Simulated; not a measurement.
# How long does CCSD(T) take for C2OS?

C2OS (SMILES O=C=C=S) has 4 atoms, and is taken here as neutral and with spin multiplicity 3, which need not be its ground state. A run at the CCSD(T)/def2-TZVPP level (135 basis functions) needed 22 s, on 1 thread of an Intel Xeon Platinum 8488C (Sapphire Rapids). Every run below took under a minute.

Neighbour distances: C–S 1.59 Å, C–O 1.18 Å, C–C 1.29 Å. Single points, computed with an electronic-structure code. Settings: unrestricted. Hardware for each run: 1 thread of an Intel Xeon Platinum 8488C (Sapphire Rapids).
- PBE0 (def2-TZVPD, 160 functions; also forces): 6.3 s; energy −549.31653 hartree, dipole 1.10 D
- CCSD(T) (def2-TZVPP, 135 functions; 8 frozen orbitals): 22 s; energy −548.84491 hartree, correlation energy −0.71322 hartree

No ratio is drawn from the two times, since the runs differ in settings.

The CCSD(T)/def2-TZVPP run was launched with `dft run input.yaml --threads 1 --pin off --max-ram 2610MiB --events-out events.jsonl --progress --plain --runs-dir runs`.

Times are wall-clock times, each measured once on a shared host, where other jobs can slow it. The program was a development build of December 2026, and later builds may differ in speed. Unless noted, its times include a search for a lower state from other starts. Results belong to these settings; their convergence is not shown here.
